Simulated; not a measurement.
# Timings for C2HClN2Se: LDA, CCSD(T) and more

C2HClN2Se has 7 atoms, and is taken here as neutral and with spin multiplicity 1. A run at the CCSD(T)/def2-TZVPP level (228 basis functions) finished in 3.5 min, on 4 threads of an Arm Neoverse V1. Every run below took under five minutes.

Neighbour distances include: C–Se 1.74 Å, C–Cl 1.67 Å, C–N 1.30 to 1.44 Å, C–C 1.83 Å. Single points, computed with an electronic-structure code. Each run used 4 threads of an Arm Neoverse V1.

| Method | Basis | Energy (hartree) | Correlation energy (hartree) | HOMO–LUMO gap (eV) | Dipole (D) | Wall time | Notes |
| --- | --- | --- | --- | --- | --- | --- | --- |
| LDA | def2-TZVPP (228 functions) | −3041.63260 | – | 1.85 | – | 1.4 s |  |
| revPBE-D4 | def2-TZVPP (228 functions) | −3047.78393 | – | 1.94 | – | 2.2 s |  |
| B97M-V | def2-TZVPP (228 functions) | −3047.51012 | – | 2.42 | – | 9.0 s |  |
| r²SCAN-D4 | def2-TZVPP (228 functions) | −3047.94318 | – | 2.21 | 3.53 | 5.5 s | also forces |
| HSE06-D4 | def2-TZVPP (228 functions) | −3047.42836 | – | 3.08 | – | 3.9 s |  |
| PBE0-D4 | def2-TZVPP (228 functions) | −3047.44184 | – | 3.84 | – | 3.7 s |  |
| ωB97X-V | def2-TZVPP (228 functions) | −3047.72873 | – | 8.18 | – | 8.5 s |  |
| PBE-QIDH | def2-TZVPP (228 functions) | −3046.99724 | – | – | – | 8.0 s | 18 frozen orbitals |
| MP2 | def2-QZVPP (417 functions) | −3046.14312 | −1.52386 | – | – | 24 s | 18 frozen orbitals |
| RPA@PBE | def2-TZVPP (228 functions) | −3046.23581 | −1.76372 | – | – | 6.5 s | 18 frozen orbitals |
| CCSD(T) | def2-TZVPP (228 functions) | −3045.78041 | −1.22885 | – | – | 3.5 min | 18 frozen orbitals |

At the same numerical settings on the same kind of machine, PBE-QIDH/def2-TZVPP took about 5.5 times as long as LDA/def2-TZVPP, RPA@PBE/def2-TZVPP about 4.5 times and CCSD(T)/def2-TZVPP about 140 times. No ratio to LDA/def2-TZVPP is drawn for r²SCAN-D4/def2-TZVPP or MP2/def2-QZVPP, since the runs differ in settings.

The CCSD(T)/def2-TZVPP run was launched with `dft run in.yaml --threads 4 --pin off --events-out ev --progress --plain --max-ram 10444MiB`.

Each time is the wall time of a single run on a shared host, where other jobs can slow it. The program was a development build of December 2026, and later builds may differ in speed. Unless noted, its times include a search for a lower state from other starts. Results belong to these settings; their convergence is not shown here.
